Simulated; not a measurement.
# How long does CCSD(T) take for C2H8O2Si?

C2H8O2Si (SMILES COC[SiH2]O) has 13 atoms, and is taken here as neutral and with spin multiplicity 1. A run at the CCSD(T)/def2-TZVPP level (278 basis functions) needed 3.3 min, on 4 threads of an Arm Neoverse V2. Every run below took under five minutes.

Neighbour distances include: Si–O 1.65 Å, Si–C 1.90 Å, C–O 1.40 to 1.42 Å, Si–H 1.49 Å. Single points, run with an electronic-structure code. Each one ran with 4 threads of an Arm Neoverse V2.

| Method | Basis | Energy (hartree) | Correlation energy (hartree) | HOMO–LUMO gap (eV) | Dipole (D) | Wall time | Notes |
| --- | --- | --- | --- | --- | --- | --- | --- |
| LDA | def2-TZVPP (278 functions) | −518.08735 | – | 5.01 | – | 1.2 s |  |
| revPBE-D4 | def2-TZVPP (278 functions) | −520.98324 | – | 5.23 | – | 2.0 s |  |
| B97M-V | def2-TZVPP (278 functions) | −520.97445 | – | 5.81 | – | 9.0 s |  |
| r²SCAN-D4 | def2-TZVPP (278 functions) | −520.94536 | – | 5.88 | 1.89 | 4.5 s | also forces |
| CAM-B3LYP-D4 | def2-TZVPP (278 functions) | −521.01763 | – | 9.88 | – | 3.3 s |  |
| HSE06-D4 | def2-TZVPP (278 functions) | −520.69930 | – | 6.74 | – | 3.1 s |  |
| PBE0-D4 | def2-TZVPP (278 functions) | −520.71834 | – | 7.52 | – | 2.8 s |  |
| B2PLYP | def2-TZVPP (278 functions) | −520.80003 | – | – | – | 5.5 s | 9 frozen orbitals |
| MP2 | def2-QZVPP (538 functions) | −520.22949 | −1.02492 | – | – | 23 s | 9 frozen orbitals |
| RPA@PBE | def2-TZVPP (278 functions) | −520.68732 | −1.56594 | – | – | 5.5 s | 9 frozen orbitals |
| CCSD(T) | def2-TZVPP (278 functions) | −520.21852 | −1.03437 | – | – | 3.3 min | 9 frozen orbitals |

With matching settings and hardware, B2PLYP/def2-TZVPP took about 4.4 times as long as LDA/def2-TZVPP, RPA@PBE/def2-TZVPP about 4.4 times and CCSD(T)/def2-TZVPP about 160 times. No ratio to LDA/def2-TZVPP is drawn for r²SCAN-D4/def2-TZVPP or MP2/def2-QZVPP, since the runs differ in settings.

The CCSD(T)/def2-TZVPP run was launched with `dft run in.yaml --threads 4 --pin off --events-out ev --progress --plain --max-ram 10444MiB`.

Each time is the wall time of a single run on a host shared with other jobs, which makes it rough. The program was a development build of December 2026, and later builds may differ in speed. Unless noted, its times include a search for a lower state from other starts. Results belong to these settings; their convergence is not shown here.
